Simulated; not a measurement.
Timings for C3H10Si2: PBE, CCSD(T) and more

C3H10Si2 (SMILES CC1([SiH3])C[SiH2]1) has 15 atoms, and is taken here as neutral and with spin multiplicity 1. A run at the CCSD(T)/def2-TZVPP level (317 basis functions) finished in 10 min, on 4 threads of an AMD EPYC 7B13 (Zen 3).

Neighbour distances: Si–C 1.84 to 1.86 Å, C–C 1.52 to 1.55 Å, Si–H 1.48 to 1.49 Å, C–H 1.09 to 1.10 Å. Single points, computed with an electronic-structure code. Each one ran with 4 threads of an AMD EPYC 7B13 (Zen 3).

Method     Basis                       Energy (hartree)  Correlation energy (hartree)  HOMO–LUMO gap (eV)  Dipole (D)  Wall time  Notes
PBE-D4     def2-TZVPP (317 functions)  −698.87473        –                             4.96                0.93        3.3 s      also forces
r²SCAN-D4  def2-TZVPP (317 functions)  −699.21365        –                             5.43                0.94        5.5 s      also forces
PBE0-D4    def2-TZVPP (317 functions)  −698.95630        –                             6.83                –           4.0 s
ωB97M-V    def2-TZVPP (317 functions)  −699.21956        –                             10.58               0.96        14 s       also forces
ωB97X-V    def2-TZVPP (317 functions)  −699.21829        –                             11.00               –           9.0 s
B2PLYP     def2-TZVPP (317 functions)  −698.97677        –                             –                   –           7.5 s      13 frozen orbitals
MP2        def2-QZVPP (611 functions)  −698.15448        −0.82483                      –                   –           34 s       13 frozen orbitals
CCSD(T)    def2-TZVPP (317 functions)  −698.17896        −0.87289                      –                   –           10 min     13 frozen orbitals

At the same numerical settings on the same kind of machine, r²SCAN-D4/def2-TZVPP took about 1.7 times as long as PBE-D4/def2-TZVPP, and ωB97M-V/def2-TZVPP about 4.1 times. No ratio to PBE-D4/def2-TZVPP is drawn for the other higher levels, since the runs differ in settings.

The CCSD(T)/def2-TZVPP run was launched with:
    dft run in.yaml --threads 4 --pin off --events-out ev --progress --plain --max-ram 10444MiB

Each time is the wall time of a single run on a host shared with other jobs, which makes it rough. The times of the program are those of a development build of December 2026. Unless noted, its times include a search for a lower state from other starts. Results belong to these settings; their convergence is not shown here.
